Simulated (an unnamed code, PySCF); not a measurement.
# What r²SCAN cost for C3H11NSSi2

C3H11NSSi2 (SMILES CS[SiH]1NCC[SiH2]1) has 18 atoms, and is taken here as neutral and with spin multiplicity 1.

Neighbour distances include: Si–S 2.15 Å, Si–Si 2.32 Å, C–S 1.81 Å, Si–N 1.72 Å. Single points, run with the unnamed code. Hardware for each run: 4 threads of an Arm Neoverse V1.
- r²SCAN-D4 (def2-SVP, 165 functions; no search from other starts): 3.3 s; energy −1152.28584 hartree
- HF (STO-3G, 58 functions): 0.28 s; energy −1136.82356 hartree

No ratio is drawn from the two times, since the runs differ in settings.

Another geometry was used too. Neighbour distances include: Si–S 2.15 Å, Si–Si 2.31 Å, C–S 1.82 Å, Si–N 1.71 Å. NMR calculation with field gradients, run with PySCF 2.14.0 (with in-house routines). Settings: pcSseg-1 (195 functions); density fitting; PBE0. Result: mean C shielding 164.0 ppm, mean H shielding 29.08 ppm, HOMO–LUMO gap 6.19 eV.

The r²SCAN-D4/def2-SVP run was launched with `dft run input.yaml --threads 4 --pin off --max-ram 7830MiB --events-out events.jsonl --progress --plain --runs-dir runs`.

Times are wall-clock times, each measured once on a shared host, where other jobs can slow it. The unnamed code was a development build of December 2026, and later builds may differ in speed. Unless noted, its times include a search for a lower state from other starts. Results belong to these settings; their convergence is not shown here.
